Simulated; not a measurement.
# Timings for CH3NSi: PBE, CCSD(T) and more

CH3NSi (SMILES C1=[SiH]N1) has 6 atoms, and is taken here as neutral and with spin multiplicity 1. A run at the CCSD(T)/def2-TZVPP level (146 basis functions) finished in 9.0 s, on 2 threads of an Arm Neoverse V2.

Neighbour distances include: Si–N 1.98 Å, Si–C 1.91 Å, C–N 1.27 Å, Si–H 1.54 Å. Single points, run with an electronic-structure code. Settings: def2-TZVPP (146 functions). Hardware for each run: 2 threads of an Arm Neoverse V2.
- PBE-D4: 1.0 s; energy −383.84980 hartree
- r²SCAN-D4: 2.1 s; energy −384.02446 hartree
- B3LYP-D4: 1.2 s; energy −384.13955 hartree
- PBE0-D4: 1.2 s; energy −383.87679 hartree, HOMO–LUMO gap 4.59 eV
- ωB97M-V: 4.0 s; energy −384.05504 hartree
- CCSD(T) (7 frozen orbitals): 9.0 s; energy −383.46846 hartree, correlation energy −0.51801 hartree

With matching settings and hardware, r²SCAN-D4 took about 2.1 times as long as PBE-D4, ωB97M-V about 4.0 times and CCSD(T) about 9.0 times.

The CCSD(T) run was launched with `dft run in.yaml --threads 2 --pin off --events-out ev --progress --plain --max-ram 4352MiB`.

Each time is the wall time of a single run on a shared host, where other jobs can slow it. The times of the program are those of a development build of December 2026. Unless noted, its times include a search for a lower state from other starts. Results belong to these settings; their convergence is not shown here.
